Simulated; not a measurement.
# C3H7BrSiZn: results and run times by method

C3H7BrSiZn has 13 atoms, and is taken here with a charge of +1 and with spin multiplicity 2. A run at the CCSD(T)/def2-TZVPP level (345 basis functions) needed 3.0 min, on one NVIDIA H100 GPU and 2 threads of an AMD EPYC 7R13 (Zen 3).

Neighbour distances include: C–Br 1.98 Å, Zn–C 2.02 to 2.35 Å, Si–C 1.85 Å, C–C 1.54 Å. Single points, run with an electronic-structure code. Settings: unrestricted. Each run used one NVIDIA H100 GPU and 2 threads of an AMD EPYC 7R13 (Zen 3).

| Method | Basis | Energy (hartree) | Correlation energy (hartree) | Wall time | Notes |
| --- | --- | --- | --- | --- | --- |
| PBE-D4 | def2-TZVPP (345 functions) | −4760.31552 | – | 10 s |  |
| r²SCAN-D4 | def2-TZVPP (345 functions) | −4761.14259 | – | 10 s |  |
| B3LYP-D4 | def2-TZVPP (345 functions) | −4761.38623 | – | 10 s |  |
| PBE0-D4 | def2-TZVPP (345 functions) | −4760.45937 | – | 10 s |  |
| ωB97M-V | def2-TZVPP (345 functions) | −4760.92851 | – | 16 s |  |
| B2PLYP | def2-TZVPP (345 functions) | −4760.36156 | – | 11 s | 26 frozen orbitals |
| MP2 | def2-QZVPP (640 functions) | −4758.40107 | −1.76231 | 19 s | 26 frozen orbitals |
| CCSD(T) | def2-TZVPP (345 functions) | −4757.97686 | −1.44267 | 3.0 min | 26 frozen orbitals |

No ratio to PBE-D4/def2-TZVPP is drawn for the higher levels, because of different settings or searches for a lower state. ⟨S²⟩ of the unrestricted determinant reaches 1.11, against 0.75 for a pure spin state.

The CCSD(T)/def2-TZVPP run was launched with `dft run in.yaml --threads 2 --pin off --events-out ev --progress --plain --max-ram 22528MiB --backend cuda --devices 0, --max-vram 18GiB`.

Times are wall-clock times, each measured once on a shared host, where other jobs can slow it. Other jobs may have used the GPU too. The times of the program are those of a development build of December 2026. Unless noted, its times include a search for a lower state from other starts. The results hold for the settings shown, and need not be converged.
